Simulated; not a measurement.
How long does HSE06 take for GaSi11N15?

The system is a supercell of composition GaSi11N15 with a charge of +2 per cell. A run at the HSE06 level (27 atoms, 1×1×1 shifted k mesh) needed 6.1 s, on 8 threads of an Intel Xeon 6975P-C (Granite Rapids). Every run below took under ten seconds.

Cell: 27 atoms, edges of 7.663, 7.663 and 5.852 Å, angles of 90°, 90° and 120°, 11.02 Å³ per atom. Single points with forces, computed with an electronic-structure code. Settings: a 1×1×1 shifted k mesh; no spin polarisation. Each one ran with 8 threads of an Intel Xeon 6975P-C (Granite Rapids).

Method  Basis                         Gap (eV)  Largest force (eV/Å)  Wall time
LDA     PAW (an earlier set), 420 eV  3.35      0.259                 0.91 s
PBEsol  PAW (an earlier set), 420 eV  3.45      0.141                 1.0 s
r²SCAN  PAW (an earlier set), 500 eV  3.88      0.181                 1.9 s
HSE06   PAW (an earlier set), 420 eV  4.88      0.242                 6.1 s

On like hardware and at like settings, HSE06 took about 6.1 times as long as PBEsol. No ratio to PBEsol is drawn for r²SCAN, since the runs differ in settings. From LDA to HSE06 the gap goes from 3.35 to 4.88 eV.

The HSE06 run was launched with:
    dft run input.yaml --threads 8 --pin off --max-ram 19783MiB --backend cpu --events-out ev --progress --plain --runs-dir out

Each time is the wall time of a single run on a host shared with other jobs, which makes it rough. The program was a development build of December 2026, and later builds may differ in speed. Gaps lie between the cell's highest filled and lowest empty level on the k mesh. The 1×1×1 mesh is coarse, and a denser one would cost more. The results hold for the settings shown, and need not be converged.
